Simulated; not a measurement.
# As2H2 at 11 levels of theory: results, times and hardware

As2H2 has 4 atoms, and is taken here as neutral and with spin multiplicity 5, which need not be its ground state. A run at the CCSDT(Q)/cc-pVDZ level (64 basis functions) took 78 s, on 1 thread of an Intel Xeon at 2.5 GHz. Every run below took under five minutes.

Neighbour distances: As–As 2.42 Å, As–H 1.53 Å. Single points, run with an electronic-structure code. Each one ran with 1 thread of an Intel Xeon at 2.5 GHz.

| Method | Basis | Energy (hartree) | Correlation energy (hartree) | Dipole (D) | Wall time | Notes |
| --- | --- | --- | --- | --- | --- | --- |
| PBE | cc-pVDZ (64 functions) | −4472.01749 | – | – | 17 s | unrestricted |
| r²SCAN | cc-pVDZ (64 functions) | −4472.67299 | – | 0.69 | 27 s | unrestricted; also forces |
| HF | cc-pVDZ (64 functions) | −4469.35313 | – | – | 7.0 s | unrestricted |
| B3LYP | cc-pVDZ (64 functions) | −4472.77464 | – | – | 13 s | unrestricted |
| CAM-B3LYP | cc-pVDZ (64 functions) | −4472.92909 | – | – | 12 s | unrestricted |
| r²SCAN0 | cc-pVDZ (64 functions) | −4472.65203 | – | – | 16 s | unrestricted |
| B2PLYP | cc-pVDZ (64 functions) | −4471.84586 | – | – | 9.6 s | 28 frozen orbitals; unrestricted |
| RPA@PBE | cc-pVDZ (64 functions) | −4469.65196 | −0.32858 | – | 22 s | 28 frozen orbitals; unrestricted |
| SC-NEVPT2(10,8) | STO-3G (38 functions) | −4419.56810 | – | – | 15 s | frozen core; restricted open-shell |
| CCSD(T) | cc-pVDZ (64 functions) | −4469.56235 | −0.20922 | – | 28 s | 28 frozen orbitals; unrestricted; also forces |
| CCSDT(Q) | cc-pVDZ (64 functions) | −4469.56355 | −0.21041 | – | 78 s | 28 frozen orbitals; unrestricted |

No ratio to PBE/cc-pVDZ is drawn for the higher levels, because of different settings or searches for a lower state. CCSDT(Q)/cc-pVDZ lies 1.20 millihartree below CCSD(T)/cc-pVDZ. A busy host probably lengthened several of these runs.

The CCSDT(Q)/cc-pVDZ run was launched with `dft run in.yaml --threads 1 --pin off --events-out ev --progress --plain --max-ram 2393MiB`.

Each time is the wall time of a single run on a host shared with other jobs, which makes it rough. The times of the program are those of a development build of December 2026. Unless noted, its times include a search for a lower state from other starts. The results hold for the settings shown, and need not be converged.
